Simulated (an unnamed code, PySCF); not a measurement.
# The cost of calculations on C4H5NO

C4H5NO (SMILES CC(C#N)C=O) has 11 atoms, and is taken here as neutral and with spin multiplicity 1. A run at the CCSD(T)/def2-SVP level (109 basis functions) took 6.9 s in the unnamed code, on 2 threads of an Intel Xeon Platinum 8375C (Ice Lake).

Neighbour distances: C–O 1.19 Å, C–N 1.14 Å, C–C 1.45 to 1.53 Å, C–H 1.09 to 1.11 Å. TDDFT calculations with polarisability, computed with PySCF 2.14.0 (with in-house routines). Settings: density fitting. Each run used 1 thread of an Intel Xeon Platinum 8488C (Sapphire Rapids).

| Method | Basis | Lowest singlet excitation (eV) | HOMO–LUMO gap (eV) | Notes |
| --- | --- | --- | --- | --- |
| B97-D | def2-SVPD (163 functions) | 4.19 | 3.99 | 6 singlets and 2 triplets; continuum solvent, chloroform |
| HSE06 | STO-3G (35 functions) | 4.27 | 6.15 | 3 singlets and 5 triplets; Tamm–Dancoff |
| PBE0 | def2-SVPD (163 functions) | 4.25 | 6.56 | 6 singlets and 2 triplets; also fields on a grid |

No ratio to B97-D/def2-SVPD is drawn for HSE06/STO-3G or PBE0/def2-SVPD, since the runs differ in settings.

Another geometry was used too. Neighbour distances: C–O 1.20 Å, C–N 1.16 Å, C–C 1.47 to 1.54 Å, C–H 1.10 to 1.12 Å. Single points, computed with the unnamed code. Hardware for each run: 2 threads of an Intel Xeon Platinum 8375C (Ice Lake).

| Method | Basis | Energy (hartree) | Correlation energy (hartree) | Wall time | Notes |
| --- | --- | --- | --- | --- | --- |
| MP2 | def2-TZVPP (256 functions) | −284.84770 | −1.06134 | 5.1 s | 6 frozen orbitals |
| CCSD(T) | def2-SVP (109 functions) | −284.39666 | −0.93827 | 6.9 s | 6 frozen orbitals |

No ratio is drawn from the two times, since the runs differ in settings.

Neighbour distances: C–O 1.19 Å, C–N 1.14 Å, C–C 1.45 to 1.53 Å, C–H 1.09 to 1.11 Å. Single point, run with the unnamed code. Settings: def2-SVP (109 functions); no search from other starts. r²SCAN-D4 took 1.3 s on 2 threads of an Intel Xeon Platinum 8375C (Ice Lake). Result: energy −284.99823 hartree.

The CCSD(T)/def2-SVP run was launched with `dft run input.yaml --threads 2 --pin off --max-ram 4350MiB --events-out events.jsonl --progress --plain --runs-dir runs`.

Times are wall-clock times, each measured once on a host shared with other jobs, which makes it rough. The unnamed code was a development build of December 2026, and later builds may differ in speed. Unless noted, its times include a search for a lower state from other starts. The results hold for the settings shown, and need not be converged.
